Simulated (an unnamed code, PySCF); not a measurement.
# Timings for C2H7InO: MP2 and more

C2H7InO has 11 atoms, and is taken here as neutral and with spin multiplicity 1. A run at the MP2/def2-SVP level (103 basis functions) finished in 68 s in PySCF, on 1 thread of an Intel Xeon at 2.5 GHz (Skylake/Cascade Lake).

Neighbour distances include: In–O 2.58 Å, In–C 2.23 Å, C–O 1.45 Å, C–C 1.51 Å. Single points with forces, run with PySCF 2.14.0. Settings: def2-SVP (103 functions); core potential. Each run used 1 thread of an Intel Xeon at 2.5 GHz (Skylake/Cascade Lake).
- HF: 38 s; energy −343.70046 hartree, HOMO–LUMO gap 10.83 eV, dipole 2.38 D
- B3LYP: 1.9 min; energy −345.67280 hartree, HOMO–LUMO gap 5.10 eV, dipole 2.30 D
- PBE0: 2.7 min; energy −345.42272 hartree, HOMO–LUMO gap 5.57 eV, dipole 2.28 D
- MP2 (7 frozen orbitals): 68 s; energy −344.27120 hartree, correlation energy −0.57073 hartree

At the same numerical settings on the same kind of machine, MP2 took about 0.59 times as long as B3LYP. A ratio under one can come from fewer iterations or a quieter host.

Neighbour distances include: In–O 2.58 Å, In–C 2.23 Å, C–O 1.45 Å, C–C 1.51 Å. Single point, computed with the unnamed code. Settings: def2-SVP (103 functions); no search from other starts; core potential. r²SCAN-D4 result: energy −345.58216 hartree.

The MP2 run was launched with `OMP_NUM_THREADS=1 python calc.py`.

Each time is the wall time of a single run on a shared host, where other jobs can slow it. The unnamed code was a development build of December 2026. The results hold for the settings shown, and need not be converged.
